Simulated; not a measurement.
# C2H2BLi at 3 levels of theory: results, times and hardware

C2H2BLi has 6 atoms, and is taken here with a charge of −1 and with spin multiplicity 2. A run at the CCSD(T)/def2-SVPD level (88 basis functions) needed 16 s, on 2 threads of an Intel Xeon at 2.5 GHz (Skylake/Cascade Lake). Every run below took under a minute.

Neighbour distances include: C–C 1.35 Å, B–C 1.50 Å, Li–C 2.17 Å, B–H 1.20 Å. Single points, computed with an electronic-structure code. Settings: unrestricted. Each run used 2 threads of an Intel Xeon at 2.5 GHz (Skylake/Cascade Lake).

| Method | Basis | Energy (hartree) | Correlation energy (hartree) | Wall time | Notes |
| --- | --- | --- | --- | --- | --- |
| MP2 | def2-TZVPPD (167 functions) | −109.39750 | −0.44903 | 5.4 s | 3 frozen orbitals |
| CCSD(T) | def2-SVPD (88 functions) | −109.24152 | −0.40990 | 16 s | 3 frozen orbitals |

No ratio is drawn from the two times, since the runs differ in settings.

Another geometry was used too. Neighbour distances include: C–C 1.39 Å, B–C 1.50 Å, Li–C 2.03 Å, B–H 1.18 Å. Single point, run with an electronic-structure code. Settings: def2-SVPD (88 functions); unrestricted; no search from other starts. r²SCAN-D4 took 4.2 s on 2 threads of an Intel Xeon at 2.5 GHz (Skylake/Cascade Lake). Result: energy −109.51667 hartree.

The CCSD(T)/def2-SVPD run was launched with `dft run input.yaml --threads 2 --pin off --max-ram 4350MiB --events-out events.jsonl --progress --plain --runs-dir runs`.

Times are wall-clock times, each measured once on a host shared with other jobs, which makes it rough. The times of the program are those of a development build of December 2026. Unless noted, its times include a search for a lower state from other starts. The results hold for the settings shown, and need not be converged.
